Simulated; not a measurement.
# What PBE and CCSD(T) cost for CH10BNSi2

CH10BNSi2 (SMILES CN([SiH3])B[SiH3]) has 15 atoms, and is taken here as neutral and with spin multiplicity 1. A run at the CCSD(T)/def2-TZVPP level (317 basis functions) took 3.8 min, on 4 threads of an AMD EPYC 9R45 (Zen 5). Every run below took under five minutes.

Neighbour distances include: Si–N 1.75 Å, B–Si 2.03 Å, C–N 1.46 Å, B–N 1.40 Å. Single points, computed with an electronic-structure code. Each one ran with 4 threads of an AMD EPYC 9R45 (Zen 5).

| Method | Basis | Energy (hartree) | Correlation energy (hartree) | HOMO–LUMO gap (eV) | Dipole (D) | Wall time | Notes |
| --- | --- | --- | --- | --- | --- | --- | --- |
| PBE-D4 | def2-TZVPP (317 functions) | −702.32274 | – | 4.74 | 2.48 | 1.4 s | also forces |
| r²SCAN-D4 | def2-TZVPP (317 functions) | −702.66682 | – | 5.24 | 2.43 | 2.1 s | also forces |
| B3LYP-D4 | def2-TZVPP (317 functions) | −702.87647 | – | 6.50 | 2.40 | 2.6 s | also forces |
| PBE0-D4 | def2-TZVPP (317 functions) | −702.40466 | – | 6.87 | – | 1.6 s |  |
| ωB97X-V | def2-TZVPP (317 functions) | −702.67446 | – | 11.34 | – | 3.9 s |  |
| B2PLYP | def2-TZVPP (317 functions) | −702.43920 | – | – | – | 3.0 s | 13 frozen orbitals |
| MP2 | def2-QZVPP (611 functions) | −701.60716 | −0.79683 | – | – | 13 s | 13 frozen orbitals |
| CCSD(T) | def2-TZVPP (317 functions) | −701.63528 | −0.84906 | – | – | 3.8 min | 13 frozen orbitals |

With matching settings and hardware, r²SCAN-D4/def2-TZVPP took about 1.4 times as long as PBE-D4/def2-TZVPP, and B3LYP-D4/def2-TZVPP about 1.8 times. No ratio to PBE-D4/def2-TZVPP is drawn for the other higher levels, since the runs differ in settings.

The CCSD(T)/def2-TZVPP run was launched with `dft run in.yaml --threads 4 --pin off --events-out ev --progress --plain --max-ram 10444MiB`.

Times are wall-clock times, each measured once on a host shared with other jobs, which makes it rough. The program was a development build of December 2026, and later builds may differ in speed. Unless noted, its times include a search for a lower state from other starts. Results belong to these settings; their convergence is not shown here.
